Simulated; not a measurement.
# Timings for C3H10O4Ti: LDA, CCSD(T) and more

C3H10O4Ti (SMILES CC(C)[O][Ti]([OH])([OH])[OH]) has 18 atoms, and is taken here as neutral and with spin multiplicity 1. A run at the CCSD(T)/def2-TZVPP level (421 basis functions) needed 28 s, on one NVIDIA H100 GPU and 4 threads of an AMD EPYC 7R13 (Zen 3). Every run below took under a minute.

Neighbour distances include: Ti–O 1.78 to 1.81 Å, C–O 1.41 Å, C–C 1.52 Å, O–H 0.96 Å. Single points, computed with an electronic-structure code. Each run used one NVIDIA H100 GPU and 4 threads of an AMD EPYC 7R13 (Zen 3).

| Method | Basis | Energy (hartree) | Correlation energy (hartree) | HOMO–LUMO gap (eV) | Dipole (D) | Wall time | Notes |
| --- | --- | --- | --- | --- | --- | --- | --- |
| LDA | def2-TZVPP (421 functions) | −1265.83448 | – | 4.61 | – | 4.8 s |  |
| revPBE-D4 | def2-TZVPP (421 functions) | −1270.93766 | – | 4.69 | – | 7.0 s |  |
| B97M-V | def2-TZVPP (421 functions) | −1270.82189 | – | 5.18 | – | 9.0 s |  |
| r²SCAN-D4 | def2-TZVPP (421 functions) | −1270.88910 | – | 5.09 | 0.84 | 4.9 s | also forces |
| HSE06-D4 | def2-TZVPP (421 functions) | −1270.42756 | – | 6.40 | – | 5.5 s |  |
| PBE0-D4 | def2-TZVPP (421 functions) | −1270.45748 | – | 7.19 | – | 6.5 s |  |
| ωB97X-V | def2-TZVPP (421 functions) | −1270.85325 | – | 11.86 | – | 4.5 s |  |
| PBE-QIDH | def2-TZVPP (421 functions) | −1270.27546 | – | – | – | 6.5 s | 12 frozen orbitals |
| MP2 | def2-QZVPP (792 functions) | −1269.78849 | −2.07529 | – | – | 10 s | 12 frozen orbitals |
| RPA@PBE | def2-TZVPP (421 functions) | −1270.54721 | −3.02181 | – | – | 8.5 s | 12 frozen orbitals |
| CCSD(T) | def2-TZVPP (421 functions) | −1269.72533 | −2.04678 | – | – | 28 s | 12 frozen orbitals |

No ratio to LDA/def2-TZVPP is drawn for the higher levels, because of different settings or a GPU on a shared host.

The CCSD(T)/def2-TZVPP run was launched with `dft run in.yaml --threads 4 --pin off --events-out ev --progress --plain --max-ram 66560MiB --backend cuda --devices 0, --max-vram 37GiB`.

Each time is the wall time of a single run on a shared host, where other jobs can slow it. Other jobs may have used the GPU too. The program was a development build of December 2026, and later builds may differ in speed. Unless noted, its times include a search for a lower state from other starts. The results hold for the settings shown, and need not be converged.
